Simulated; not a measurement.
How long does r²SCAN take for CH3ClF2Sn?

CH3ClF2Sn has 8 atoms, and is taken here as neutral and with spin multiplicity 1. A run at the r²SCAN-D4/def2-SVP level (101 basis functions) took 1.0 s, on 2 threads of an Intel Xeon 6975P-C (Granite Rapids). Every run below took under ten seconds.

Neighbour distances include: Sn–Cl 2.69 Å, Sn–F 2.06 Å, Sn–C 2.39 Å, C–Cl 1.83 Å. No bond of normal length joins CHClF2Sn, H and H, which come within 0.82 Å. Single points, run with an electronic-structure code. Hardware for each run: 2 threads of an Intel Xeon 6975P-C (Granite Rapids).

Method     Basis                     Energy (hartree)  HOMO–LUMO gap (eV)  Wall time  Notes
r²SCAN-D4  def2-SVP (101 functions)  −913.67266        3.56                1.0 s      no search from other starts; core potential
HF         STO-3G (54 functions)     −6652.98930       –                   0.42 s

No cost ratio is given, since the runs differ in settings.

The r²SCAN-D4/def2-SVP run was launched with:
    dft run input.yaml --threads 2 --pin off --max-ram 4350MiB --events-out events.jsonl --progress --plain --runs-dir runs

Times are wall-clock times, each measured once on a host shared with other jobs, which makes it rough. The times of the program are those of a development build of December 2026. Unless noted, its times include a search for a lower state from other starts. The results hold for the settings shown, and need not be converged.
